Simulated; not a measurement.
# The cost of calculations on Ga31SiAs32H

The system is a supercell of composition Ga31SiAs32H. A run at the HSE06 level (65 atoms, 1×1×1 shifted k mesh) finished in 40 s, on one NVIDIA GB200 GPU and 8 threads of an Arm Neoverse V2. Every run below took under a minute.

Cell: 65 atoms, edges of 11.320 Å, angles of 90°, 22.32 Å³ per atom. Single point with forces, populations and analysis of states, computed with an electronic-structure code. Settings: plane waves to 420 eV with PAW; a 1×1×1 shifted k mesh; no spin polarisation; symmetry off. HSE06 took 40 s on one NVIDIA GB200 GPU and 8 threads of an Arm Neoverse V2. Result: largest force 0.119 eV/Å.

At one k point in this cell, the results of HSE06 may be off.

Starting cell: 65 atoms, edges of 11.320 Å, angles of 90°, 22.32 Å³ per atom. Its atoms' positions may differ from those above. Relaxation of the atoms, run with an electronic-structure code. Further output: populations. Settings: plane waves to 420 eV with PAW; a 1×1×1 shifted k mesh; no spin polarisation; symmetry off. PBEsol took 8.5 s on one NVIDIA GB200 GPU and 8 threads of an Arm Neoverse V2. Result: gap 0.66 eV.

The HSE06 run was launched with `dft run in.yaml --threads 8 --pin off --max-ram 118750MiB --runs-dir r --events-out ev --progress --plain --backend cuda --devices 0, --max-vram 170GiB`.

Times are wall-clock times, each measured once on a shared host, where other jobs can slow it. Other jobs may have used the GPU too. The program was a development build of December 2026, and later builds may differ in speed. Gaps lie between the cell's highest filled and lowest empty level on the k mesh. The results hold for the settings shown, and need not be converged.
